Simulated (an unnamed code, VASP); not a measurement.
What r²SCAN cost for Ca2TiO4

The system is a crystal of composition Ca2TiO4. A relaxation of cell and atoms at the r²SCAN+rVV10 level (7 atoms, 6×6×6 k mesh) needed 55 s in the unnamed code, on 4 threads of an Arm Neoverse V1.

Starting cell: 7 atoms, space group I-4, edges of 6.334 Å, angles of 134.8°, 134.8° and 65.8°, 17.99 Å³ per atom. Relaxation of cell and atoms, computed with the unnamed code. Settings: plane waves to 500 eV with PAW; a 6×6×6 k mesh; no spin polarisation. r²SCAN+rVV10 took 55 s on 4 threads of an Arm Neoverse V1. Result: relaxed volume 18.06 Å³/atom, gap 4.27 eV.

The cell is the same as at the start above. Single point with forces, stress and fields on a grid, run with VASP 6.6.1. Settings: plane waves to 600 eV with PAW (Ca_sv, O, Ti_sv); a 6×6×6 k mesh; no spin polarisation; PBEsol. Result: gap 3.88 eV, pressure 0.4 GPa, largest force 0.046 eV/Å.

The r²SCAN+rVV10 run was launched with:
    dft run input.yaml --threads 4 --pin off --max-ram 4608MiB --backend cpu --events-out ev --progress --plain --runs-dir out

Each time is the wall time of a single run on a host shared with other jobs, which makes it rough. The times of the unnamed code are those of a development build of December 2026. Gaps are read on the k mesh, which can miss the band edges. The results hold for the settings shown, and need not be converged.
